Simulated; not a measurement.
# What PBE and PBE0 cost for CH9CuN4

CH9CuN4 has 15 atoms, and is taken here as neutral and with spin multiplicity 3, which need not be its ground state. A run at the PBE0-D4/def2-TZVP level (254 basis functions) took 11 s, on 4 threads of an Arm Neoverse V2. Every run below took under a minute.

Neighbour distances: Cu–N 2.06 to 2.07 Å, Cu–C 1.93 Å, C–N 1.17 Å, N–H 1.02 to 1.03 Å. Single points, computed with an electronic-structure code. Settings: def2-TZVP (254 functions); unrestricted; no search from other starts. Each one ran with 4 threads of an Arm Neoverse V2.

| Method | Energy (hartree) | Wall time | Notes |
| --- | --- | --- | --- |
| PBE-D4 | −1902.56501 | 5.5 s | started from an earlier run |
| revPBE-D4 | −1902.96887 | 5.5 s | started from an earlier run |
| PBE0-D4 | −1902.56432 | 11 s |  |

No ratio to PBE-D4 is drawn for PBE0-D4, since the runs differ in settings.

The PBE0-D4 run was launched with `dft run in.yaml --threads 4 --pin off --events-out ev --progress --plain --max-ram 4787MiB`.

Times are wall-clock times, each measured once on a host shared with other jobs, which makes it rough. The times of the program are those of a development build of December 2026. Results belong to these settings; their convergence is not shown here.
